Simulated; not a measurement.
# What PBE and CCSD(T) cost for BH4S

BH4S has 6 atoms, and is taken here with a charge of +1 and with spin multiplicity 1. A run at the CCSD(T)/def2-TZVPP level (129 basis functions) needed 3.2 s, on 2 threads of an Arm Neoverse V2. Every run below took under ten seconds.

Neighbour distances: B–S 1.72 Å, S–H 1.35 Å, B–H 1.18 to 1.40 Å. Single points, run with an electronic-structure code. Settings: def2-TZVPP (129 functions). Each run used 2 threads of an Arm Neoverse V2.
- PBE-D4: 0.70 s; energy −424.89871 hartree
- r²SCAN-D4: 1.5 s; energy −425.06907 hartree
- B3LYP-D4: 0.80 s; energy −425.14618 hartree
- PBE0-D4: 0.75 s; energy −424.93755 hartree, HOMO–LUMO gap 6.82 eV
- ωB97M-V: 2.8 s; energy −425.06375 hartree
- CCSD(T) (6 frozen orbitals): 3.2 s; energy −424.56881 hartree, correlation energy −0.34190 hartree

At the same numerical settings on the same kind of machine, ωB97M-V took about 1.9 times as long as r²SCAN-D4, and CCSD(T) about 2.1 times. No ratio to r²SCAN-D4 is drawn for B3LYP-D4 or PBE0-D4, because of a very short run.

The CCSD(T) run was launched with `dft run in.yaml --threads 2 --pin off --events-out ev --progress --plain --max-ram 4352MiB`.

Each time is the wall time of a single run on a shared host, where other jobs can slow it. The program was a development build of December 2026, and later builds may differ in speed. Unless noted, its times include a search for a lower state from other starts. The results hold for the settings shown, and need not be converged.
